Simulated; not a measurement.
# Timings for TaPd3: PBE and r²SCAN

The system is a crystal of composition TaPd3. A relaxation of cell and atoms at the r²SCAN level (4 atoms, 16×16×16 k mesh) needed 78 s, on 4 threads of an Intel Xeon Platinum 8488C (Sapphire Rapids). Every run below took under five minutes.

Starting cell: 4 atoms, space group I4/mmm, edges of 4.901 Å, angles of 132.8°, 132.8° and 69°, 15.57 Å³ per atom. Relaxations of cell and atoms, computed with an electronic-structure code. Settings: a 16×16×16 k mesh; no spin polarisation.

| Method | Basis | Relaxed volume (Å³/atom) | Gap (eV) | Wall time | Hardware |
| --- | --- | --- | --- | --- | --- |
| PBE | PAW, 420 eV | 15.55 | none | 2.7 min | 1 thread, Intel Xeon Platinum 8259CL (Cascade Lake) |
| r²SCAN | PAW, 500 eV | 15.18 | none | 78 s | 4 threads, Intel Xeon Platinum 8488C (Sapphire Rapids) |

No ratio is drawn from the two times, since the runs differ in hardware and settings.

The r²SCAN run was launched with `dft run input.yaml --threads 4 --pin off --max-ram 8192MiB --backend cpu --events-out ev --progress --plain --runs-dir out`.

Times are wall-clock times, each measured once on a shared host, where other jobs can slow it. The times of the program are those of a development build of December 2026. Results belong to these settings; their convergence is not shown here.
